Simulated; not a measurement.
# What PBE and r²SCAN cost for Be2CoO3

The system is a crystal of composition Be2CoO3. A run at the r²SCAN level (6 atoms, 12×12×4 k mesh) needed 20 s, on 1 thread of an Intel Xeon Platinum 8375C (Ice Lake).

Cell: 6 atoms, space group P3m1, edges of 2.727, 2.727 and 10.829 Å, angles of 90°, 90° and 120°, 11.63 Å³ per atom. Single points with forces and stress, run with an electronic-structure code. Settings: a 12×12×4 k mesh; no spin polarisation. Each run used 1 thread of an Intel Xeon Platinum 8375C (Ice Lake).
- PBE (plane waves to 420 eV with PAW; also bands on a path, DOS, Bader charges and populations): 95 s; no gap, pressure 0.0 GPa, largest force 0.002 eV/Å
- r²SCAN (plane waves to 500 eV with PAW): 20 s; no gap, pressure −3.6 GPa, largest force 0.420 eV/Å

No cost ratio is given, since the runs differ in settings.

The r²SCAN run was launched with `dft run input.yaml --threads 1 --pin off --max-ram 2560MiB --backend cpu --events-out ev --progress --plain --runs-dir out`.

Each time is the wall time of a single run on a shared host, where other jobs can slow it. The times of the program are those of a development build of December 2026. Results belong to these settings; their convergence is not shown here.
